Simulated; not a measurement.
# Timings for C2InTe: HF and r²SCAN

C2InTe (SMILES [C-]1=[C]2[In-2]=[Te+2]12) has 4 atoms, and is taken here with a charge of −1 and with spin multiplicity 1. A run at the r²SCAN-D4/def2-SVPD level (107 basis functions) took 8.4 s, on 1 thread of an AMD EPYC (Zen 3). Every run below took under ten seconds.

Neighbour distances: In–Te 2.84 Å, C–Te 2.37 Å, In–C 2.20 Å, C–C 1.29 Å. Single points, computed with an electronic-structure code. Each run used 1 thread of an AMD EPYC (Zen 3).
- r²SCAN-D4 (def2-SVPD, 107 functions; no search from other starts; core potential): 8.4 s; energy −534.41378 hartree
- HF (STO-3G, 64 functions): 4.2 s; energy −12304.60609 hartree

No ratio is drawn from the two times, since the runs differ in settings.

The r²SCAN-D4/def2-SVPD run was launched with `dft run input.yaml --threads 1 --pin off --max-ram 2610MiB --events-out events.jsonl --progress --plain --runs-dir runs`.

Times are wall-clock times, each measured once on a shared host, where other jobs can slow it. The times of the program are those of a development build of December 2026. Unless noted, its times include a search for a lower state from other starts. The results hold for the settings shown, and need not be converged.
